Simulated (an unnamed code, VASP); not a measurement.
# LiOs2 at 2 levels of theory: results, times and hardware

The system is a periodic cell of composition LiOs2. A run at the r²SCAN level (6 atoms, 9×9×9 k mesh) finished in 7.7 min in VASP, with 1 MPI rank on an Intel Xeon.

Starting cell: 6 atoms, edges of 4.857 Å, angles of 119.9°, 119.9° and 90.1°, 13.52 Å³ per atom. Relaxation of cell and atoms, run with the unnamed code. Settings: plane waves to 420 eV with PAW; a 6×6×6 k mesh; no spin polarisation; PBE. Result: relaxed volume 16.00 Å³/atom, no gap.

Another cell: 6 atoms, space group Fd-3m, edges of 4.779 Å, angles of 60°, 12.86 Å³ per atom. Single point, computed with VASP 6.6.1. Settings: plane waves to 830 eV with PAW (Li_sv, Os); a 9×9×9 k mesh; no spin polarisation. r²SCAN took 7.7 min with 1 MPI rank on an Intel Xeon. Result: no gap, pressure 64.1 GPa.

The time of r²SCAN includes a first step with PBE, which took 1.7 min.

Each step of the r²SCAN run was launched with `mpirun -np 1 vasp_std > vasp.out`.

Each time is the wall time of a single run on a host shared with other jobs, which makes it rough. Results belong to these settings; their convergence is not shown here.
